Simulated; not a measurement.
# CH5BClGaO at 11 levels of theory: results, times and hardware

CH5BClGaO has 10 atoms, and is taken here as neutral and with spin multiplicity 1. A run at the CCSD(T)/def2-TZVPP level (253 basis functions) took 3.1 min, on 4 threads of an Arm Neoverse V2.

Neighbour distances include: Ga–O 1.79 Å, Ga–C 1.97 Å, C–Cl 1.85 Å, B–Cl 2.10 Å. Single points, run with an electronic-structure code. Each one ran with 4 threads of an Arm Neoverse V2.

| Method | Basis | Energy (hartree) | Correlation energy (hartree) | HOMO–LUMO gap (eV) | Dipole (D) | Wall time | Notes |
| --- | --- | --- | --- | --- | --- | --- | --- |
| BLYP-D4 | def2-TZVPP (253 functions) | −2526.34773 | – | 4.59 | – | 2.2 s |  |
| revPBE-D4 | def2-TZVPP (253 functions) | −2526.06859 | – | 4.69 | – | 2.0 s |  |
| B97M-V | def2-TZVPP (253 functions) | −2525.81374 | – | 5.13 | – | 9.0 s |  |
| r²SCAN-D4 | def2-TZVPP (253 functions) | −2526.19673 | – | 5.16 | 1.60 | 4.7 s | also forces |
| HSE06-D4 | def2-TZVPP (253 functions) | −2525.73321 | – | 6.04 | – | 3.5 s |  |
| PBE0-D4 | def2-TZVPP (253 functions) | −2525.74960 | – | 6.82 | – | 3.2 s |  |
| r²SCANh-D4 | def2-TZVPP (253 functions) | −2526.17736 | – | 5.96 | – | 5.5 s |  |
| B2PLYP | def2-TZVPP (253 functions) | −2525.70684 | – | – | – | 5.5 s | 17 frozen orbitals |
| MP2 | def2-QZVPP (480 functions) | −2524.44573 | −1.24569 | – | – | 21 s | 17 frozen orbitals |
| RPA@PBE | def2-TZVPP (253 functions) | −2524.58101 | −1.51836 | – | – | 4.6 s | 17 frozen orbitals |
| CCSD(T) | def2-TZVPP (253 functions) | −2524.15580 | −1.01571 | – | – | 3.1 min | 17 frozen orbitals |

At the same numerical settings on the same kind of machine, B2PLYP/def2-TZVPP took about 2.6 times as long as BLYP-D4/def2-TZVPP, RPA@PBE/def2-TZVPP about 2.1 times and CCSD(T)/def2-TZVPP about 85 times. No ratio to BLYP-D4/def2-TZVPP is drawn for r²SCAN-D4/def2-TZVPP or MP2/def2-QZVPP, since the runs differ in settings.

Each time is the wall time of a single run on a shared host, where other jobs can slow it. The times of the program are those of a development build of December 2026. Unless noted, its times include a search for a lower state from other starts. The results hold for the settings shown, and need not be converged.
